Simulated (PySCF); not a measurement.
# How long does PBE0 take for C7H9NSi?

C7H9NSi (SMILES CC#C[SiH2]n1cccc1) has 18 atoms, and is taken here as neutral and with spin multiplicity 1. An NMR calculation at the PBE0/pcSseg-1 level (205 basis functions) finished in 32 s in PySCF, on 1 thread of an Arm Neoverse V2.

Neighbour distances include: Si–N 1.77 Å, Si–C 1.82 Å, C–N 1.38 Å, C–C 1.22 to 1.45 Å. NMR calculations, run with PySCF 2.14.0 (with in-house routines). Settings: pcSseg-1 (205 functions); density fitting. Each run used 1 thread of an Arm Neoverse V2.
- KT2: 41 s; mean C shielding 91.8 ppm, mean H shielding 26.42 ppm, HOMO–LUMO gap 3.74 eV
- PBE0 (continuum solvent, chloroform): 32 s; mean C shielding 85.0 ppm, mean H shielding 26.37 ppm, HOMO–LUMO gap 5.99 eV

No ratio is drawn from the two times, since the runs differ in settings.

Each time is the wall time of a single run on a host shared with other jobs, which makes it rough. The results hold for the settings shown, and need not be converged.
